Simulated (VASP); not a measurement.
# What PBE and r²SCAN cost for Ti3H2

The system is a crystal of composition Ti3H2. A relaxation of cell and atoms at the r²SCAN level (5 atoms, 6×6×4 k mesh) finished in 32 min in VASP, with 1 MPI rank on an AMD EPYC 9R45 (Zen 5).

Starting cell: 5 atoms, space group P-3m1, edges of 3.433, 3.433 and 5.340 Å, angles of 90°, 90° and 120°, 10.90 Å³ per atom. Relaxations of cell and atoms, computed with VASP 6.6.1. Settings: plane waves to 600 eV with PAW (H, Ti_sv); a 6×6×4 k mesh; no spin polarisation. Hardware for each run: 1 MPI rank on an AMD EPYC 9R45 (Zen 5).
- PBE: 6.0 min; relaxed volume 10.81 Å³/atom, no gap
- r²SCAN: 32 min; relaxed volume 10.79 Å³/atom, no gap

No ratio is drawn from the two times, because of possibly different numbers of steps. The time of r²SCAN includes a first step with PBE, which took 22 s.

Each step of the r²SCAN run was launched with `mpirun -np 1 vasp_std > vasp.out`.

Each time is the wall time of a single run on a host shared with other jobs, which makes it rough. The results hold for the settings shown, and need not be converged.
